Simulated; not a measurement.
Ti3Si2 at 3 levels of theory: results, times and hardware

Ti3Si2 has 5 atoms, and is taken here with a charge of +1 and with spin multiplicity 2. A run at the PBE0-D4/def2-TZVP level (209 basis functions) finished in 74 s, on 4 threads of an Arm Neoverse V1. Every run below took under five minutes.

Neighbour distances: Ti–Ti 2.45 to 2.84 Å, Ti–Si 2.42 to 2.47 Å. Single points, run with an electronic-structure code. Settings: def2-TZVP (209 functions); unrestricted; no search from other starts. Each run used 4 threads of an Arm Neoverse V1.

Method     Energy (hartree)  Wall time  Notes
PBE-D4     −3126.18046       34 s       started from an earlier run
r²SCAN-D4  −3126.93799       1.8 min    started from an earlier run
PBE0-D4    −3126.17331       74 s

No ratio to PBE-D4 is drawn for r²SCAN-D4 or PBE0-D4, because of different settings or a start from an earlier run. ⟨S²⟩ of the unrestricted determinant reaches 2.59, against 0.75 for a pure spin state.

The PBE0-D4 run was launched with:
    dft run in.yaml --threads 4 --pin off --events-out ev --progress --plain --max-ram 4787MiB

Times are wall-clock times, each measured once on a shared host, where other jobs can slow it. The times of the program are those of a development build of December 2026. Results belong to these settings; their convergence is not shown here.
